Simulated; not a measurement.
# LaTlSe2 at 3 levels of theory: results, times and hardware

The system is a crystal of composition LaTlSe2. A run at the HSE06 level (4 atoms, 6×6×6 k mesh) needed 6.0 min, on 4 threads of an Arm Neoverse V2. Every run below took under ten minutes.

Cell: 4 atoms, space group R-3m, edges of 8.083 Å, angles of 31.7°, 32.40 Å³ per atom. Single points with forces and stress, computed with an electronic-structure code. Settings: a 6×6×6 k mesh; no spin polarisation.
- PBE (plane waves to 420 eV with PAW; also fields on a grid): 2.0 s on 4 threads of an Intel Xeon 6975P-C (Granite Rapids); gap 1.72 eV, pressure 0.4 GPa, largest force 0.021 eV/Å
- r²SCAN (plane waves to 500 eV with PAW): 17 s on 2 threads of an Arm Neoverse N1; gap 2.00 eV, pressure 0.0 GPa, largest force 0.000 eV/Å
- HSE06 (plane waves to 420 eV with PAW; also bands on a path and fields on a grid): 6.0 min on 4 threads of an Arm Neoverse V2; gap 2.20 eV, pressure 0.0 GPa, largest force 0.050 eV/Å

No ratio to PBE is drawn for r²SCAN or HSE06, since the runs differ in hardware and settings. From PBE to HSE06 the gap goes from 1.72 to 2.20 eV.

The HSE06 run was launched with `dft run input.yaml --threads 4 --pin off --max-ram 4608MiB --backend cpu --events-out ev --progress --plain --runs-dir out`.

Each time is the wall time of a single run on a host shared with other jobs, which makes it rough. The times of the program are those of a development build of December 2026. Gaps are read on the k mesh, which can miss the band edges. The results hold for the settings shown, and need not be converged.
